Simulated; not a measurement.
# What PBE and HSE06 cost for In16P15H

The system is a supercell of composition In16P15H with a charge of +2 per cell. A run at the HSE06 level (32 atoms, 1×1×1 shifted k mesh) finished in 61 s, on 8 threads of an Intel Xeon Platinum 8259CL (Cascade Lake), building on an earlier run. Every run below took under five minutes.

Cell: 32 atoms, edges of 10.233 Å, angles of 109.5°, 25.78 Å³ per atom. Single points with forces, computed with an electronic-structure code. Settings: a 1×1×1 shifted k mesh; no spin polarisation. Hardware for each run: 8 threads of an Intel Xeon Platinum 8259CL (Cascade Lake).
- PBE (plane waves to 550 eV with PAW (an earlier set)): 8.8 s; gap 1.72 eV, largest force 0.013 eV/Å
- r²SCAN (plane waves to 500 eV with PAW (an earlier set)): 9.9 s; gap 1.99 eV, largest force 0.092 eV/Å
- HSE06 (plane waves to 420 eV with PAW (an earlier set); started from an earlier run; also populations and analysis of states): 61 s; largest force 0.175 eV/Å

No ratio to PBE is drawn for r²SCAN or HSE06, since the runs differ in settings. At one k point in this cell, the results of HSE06 may be off.

The HSE06 run was launched with `dft run input.yaml --threads 8 --pin off --max-ram 18841MiB --backend cpu --events-out ev --progress --plain --runs-dir out`.

Each time is the wall time of a single run on a shared host, where other jobs can slow it. The program was a development build of December 2026, and later builds may differ in speed. Gaps lie between the cell's highest filled and lowest empty level on the k mesh. The 1×1×1 mesh is coarse, and a denser one would cost more. Results belong to these settings; their convergence is not shown here.
